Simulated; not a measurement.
# Timings for Mg3Se4: PBE and r²SCAN

The system is a crystal of composition Mg3Se4. A run at the r²SCAN level (7 atoms, 12×12×4 k mesh) took 67 s, on 1 thread of an Arm Neoverse V2.

Cell: 7 atoms, space group P-3m1, edges of 4.036, 4.036 and 11.261 Å, angles of 90°, 90° and 120°, 22.70 Å³ per atom. Single points with forces and stress, run with an electronic-structure code. Settings: no spin polarisation. Each run used 1 thread of an Arm Neoverse V2.

| Method | Basis | k mesh | Gap (eV) | Pressure (GPa) | Largest force (eV/Å) | Wall time |
| --- | --- | --- | --- | --- | --- | --- |
| PBE | PAW, 420 eV | 6×6×2 | 0.72 | 0.0 | 0.008 | 6.3 s |
| r²SCAN | PAW, 500 eV | 12×12×4 | 1.23 | −1.3 | 0.231 | 67 s |

No cost ratio is given, since the runs differ in settings.

The r²SCAN run was launched with `dft run input.yaml --threads 1 --pin off --max-ram 2560MiB --backend cpu --events-out ev --progress --plain --runs-dir out`.

Times are wall-clock times, each measured once on a shared host, where other jobs can slow it. The program was a development build of December 2026, and later builds may differ in speed. Gaps are read on the k mesh, which can miss the band edges. The results hold for the settings shown, and need not be converged.
